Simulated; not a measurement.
# The cost of calculations on Ga5Al

Ga5Al has 6 atoms, and is taken here as neutral and with spin multiplicity 1. A run at the CCSD(T)/def2-SVP level (178 basis functions) took 87 s, on 4 threads of an Arm Neoverse V2, building on an earlier run. Every run below took under five minutes.

Neighbour distances: Ga–Ga 2.55 to 2.62 Å, Ga–Al 2.55 to 2.57 Å. Single points, computed with an electronic-structure code. Settings: no search from other starts. Hardware for each run: 4 threads of an Arm Neoverse V2.

| Method | Basis | Energy (hartree) | Correlation energy (hartree) | HOMO–LUMO gap (eV) | Dipole (D) | Wall time | Notes |
| --- | --- | --- | --- | --- | --- | --- | --- |
| PBE-D4 | def2-TZVP (277 functions) | −9865.23508 | – | 0.69 | 0.66 | 6.0 s | started from an earlier run; also forces |
| r²SCAN-D4 | def2-TZVP (277 functions) | −9866.69910 | – | 0.85 | – | 11 s | started from an earlier run |
| HF | STO-3G (99 functions) | −9743.23393 | – | 6.31 | – | 6.5 s |  |
| B3LYP-D4 | def2-TZVP (277 functions) | −9867.06332 | – | 1.60 | – | 14 s | started from an earlier run |
| PBE0-D4 | def2-TZVP (277 functions) | −9865.41282 | – | 1.87 | – | 14 s | started from an earlier run |
| r²SCANh-D4 | def2-TZVP (277 functions) | −9866.63681 | – | 1.29 | – | 19 s | started from an earlier run |
| PBE-QIDH | def2-TZVP (277 functions) | −9863.60446 | – | – | – | 19 s | 50 frozen orbitals; started from an earlier run |
| MP2 | def2-TZVP (277 functions) | −9859.37322 | −1.23975 | – | – | 17 s | 50 frozen orbitals; started from an earlier run |
| RPA@PBE | def2-TZVP (277 functions) | −9859.77680 | −1.77181 | – | – | 12 s | 50 frozen orbitals; started from an earlier run |
| CCSD(T) | def2-SVP (178 functions) | −9857.96320 | −1.16231 | – | – | 87 s | 50 frozen orbitals; started from an earlier run |

No ratio to PBE-D4/def2-TZVP is drawn for the higher levels, since the runs differ in settings.

The CCSD(T)/def2-SVP run was launched with `dft run in.yaml --threads 4 --pin off --events-out ev --progress --plain --max-ram 4787MiB`.

Times are wall-clock times, each measured once on a host shared with other jobs, which makes it rough. The times of the program are those of a development build of December 2026. The results hold for the settings shown, and need not be converged.
